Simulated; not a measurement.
Be3Br4 at 7 levels of theory: results, times and hardware

Be3Br4 has 7 atoms, and is taken here with a charge of +1 and with spin multiplicity 2. A run at the RPA@PBE/def2-TZVP level (249 basis functions) needed 21 s, on 4 threads of an Intel Xeon at 2.5 GHz, building on an earlier run. Every run below took under a minute.

Neighbour distances: Be–Br 1.91 to 2.35 Å. Single points, run with an electronic-structure code. Settings: def2-TZVP (249 functions); unrestricted; no search from other starts; started from an earlier run. Hardware for each run: 4 threads of an Intel Xeon at 2.5 GHz.

Method     Energy (hartree)  Correlation energy (hartree)  Wall time  Notes
PBE-D4     −10339.20487      –                             13 s       also forces
r²SCAN-D4  −10340.76097      –                             26 s
HF         −10333.60158      –                             23 s
PBE0-D4    −10339.58183      –                             30 s
B2PLYP     −10339.27444      –                             33 s       36 frozen orbitals
MP2        −10334.87371      −1.27213                      25 s       36 frozen orbitals
RPA@PBE    −10335.48111      −1.95797                      21 s       36 frozen orbitals

No ratio to PBE-D4 is drawn for the higher levels, since the runs differ in settings.

The RPA@PBE run was launched with:
    dft run in.yaml --threads 4 --pin off --events-out ev --progress --plain --max-ram 4787MiB

Each time is the wall time of a single run on a host shared with other jobs, which makes it rough. The program was a development build of December 2026, and later builds may differ in speed. The results hold for the settings shown, and need not be converged.
